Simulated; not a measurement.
How long does CCSD(T) take for C5H11Cl2Ga?

C5H11Cl2Ga (SMILES CC(C)(C)[CH2][Ga]([Cl])[Cl]) has 19 atoms, and is taken here as neutral and with spin multiplicity 1. A run at the CCSD(T)/def2-TZVPP level (441 basis functions) took 35 s, on one NVIDIA H100 GPU and 4 threads of an AMD EPYC 7R13 (Zen 3). Every run below took under a minute.

Neighbour distances: Ga–Cl 2.14 Å, Ga–C 1.96 Å, C–C 1.53 Å, C–H 1.09 to 1.10 Å. Single points, run with an electronic-structure code. Each run used one NVIDIA H100 GPU and 4 threads of an AMD EPYC 7R13 (Zen 3).

Method      Basis                        Energy (hartree)  Correlation energy (hartree)  HOMO–LUMO gap (eV)  Dipole (D)  Wall time  Notes
BLYP-D4     def2-TZVPP (441 functions)   −3042.61754       –                             5.09                –           3.9 s
revPBE-D4   def2-TZVPP (441 functions)   −3042.31862       –                             5.22                –           3.0 s
B97M-V      def2-TZVPP (441 functions)   −3042.04853       –                             5.58                –           6.5 s
r²SCAN-D4   def2-TZVPP (441 functions)   −3042.45686       –                             5.63                3.48        5.5 s      also forces
HSE06-D4    def2-TZVPP (441 functions)   −3041.83195       –                             6.40                –           3.1 s
PBE0-D4     def2-TZVPP (441 functions)   −3041.86153       –                             7.17                –           3.3 s
r²SCAN0-D4  def2-TZVPP (441 functions)   −3042.41282       –                             7.48                –           3.9 s
PBE-QIDH    def2-TZVPP (441 functions)   −3041.32318       –                             –                   –           4.0 s      24 frozen orbitals
MP2         aug-cc-pVTZ (642 functions)  −3039.72969       −1.45357                      –                   –           8.0 s      24 frozen orbitals
RPA@PBE     def2-TZVPP (441 functions)   −3040.55248       −2.42810                      –                   –           3.7 s      24 frozen orbitals
CCSD(T)     def2-TZVPP (441 functions)   −3039.84917       −1.62393                      –                   –           35 s       24 frozen orbitals

No ratio to BLYP-D4/def2-TZVPP is drawn for the higher levels, because of different settings or a GPU on a shared host.

The CCSD(T)/def2-TZVPP run was launched with:
    dft run in.yaml --threads 4 --pin off --events-out ev --progress --plain --max-ram 46080MiB --backend cuda --devices 0, --max-vram 37GiB

Each time is the wall time of a single run on a host shared with other jobs, which makes it rough. Other jobs may have used the GPU too. The times of the program are those of a development build of December 2026. Unless noted, its times include a search for a lower state from other starts. Results belong to these settings; their convergence is not shown here.
